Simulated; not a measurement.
# C2H4ClFSi at 8 levels of theory: results, times and hardware

C2H4ClFSi (SMILES FC1[SiH2]C1Cl) has 9 atoms, and is taken here as neutral and with spin multiplicity 1. A run at the CCSD(T)/def2-TZVPP level (233 basis functions) took 73 s, on 4 threads of an Intel Xeon Platinum 8259CL (Cascade Lake). Every run below took under five minutes.

Neighbour distances include: C–Cl 1.76 Å, Si–C 1.87 Å, C–F 1.37 Å, C–C 1.51 Å. Single points, computed with an electronic-structure code. Each run used 4 threads of an Intel Xeon Platinum 8259CL (Cascade Lake).

| Method | Basis | Energy (hartree) | Correlation energy (hartree) | HOMO–LUMO gap (eV) | Dipole (D) | Wall time | Notes |
| --- | --- | --- | --- | --- | --- | --- | --- |
| PBE-D4 | def2-TZVPP (233 functions) | −927.66330 | – | 4.61 | 1.82 | 7.5 s | also forces |
| r²SCAN-D4 | def2-TZVPP (233 functions) | −928.04558 | – | 5.08 | 1.97 | 5.5 s | also forces |
| B3LYP-D4 | def2-TZVPP (233 functions) | −928.23717 | – | 6.26 | 2.10 | 4.6 s | also forces |
| PBE0-D4 | def2-TZVPP (233 functions) | −927.73344 | – | 6.68 | – | 3.1 s |  |
| ωB97X-V | def2-TZVPP (233 functions) | −928.01953 | – | 11.01 | – | 7.0 s |  |
| B2PLYP | def2-TZVPP (233 functions) | −927.81032 | – | – | – | 4.8 s | 13 frozen orbitals |
| MP2 | def2-QZVPP (431 functions) | −926.94986 | −0.96149 | – | – | 19 s | 13 frozen orbitals |
| CCSD(T) | def2-TZVPP (233 functions) | −926.92772 | −0.96899 | – | – | 73 s | 13 frozen orbitals |

On like hardware and at like settings, B2PLYP/def2-TZVPP took about 1.6 times as long as PBE0-D4/def2-TZVPP, and CCSD(T)/def2-TZVPP about 24 times. No ratio to PBE0-D4/def2-TZVPP is drawn for MP2/def2-QZVPP, since the runs differ in settings.

The CCSD(T)/def2-TZVPP run was launched with `dft run in.yaml --threads 4 --pin off --events-out ev --progress --plain --max-ram 10444MiB`.

Times are wall-clock times, each measured once on a host shared with other jobs, which makes it rough. The times of the program are those of a development build of December 2026. Unless noted, its times include a search for a lower state from other starts. Results belong to these settings; their convergence is not shown here.
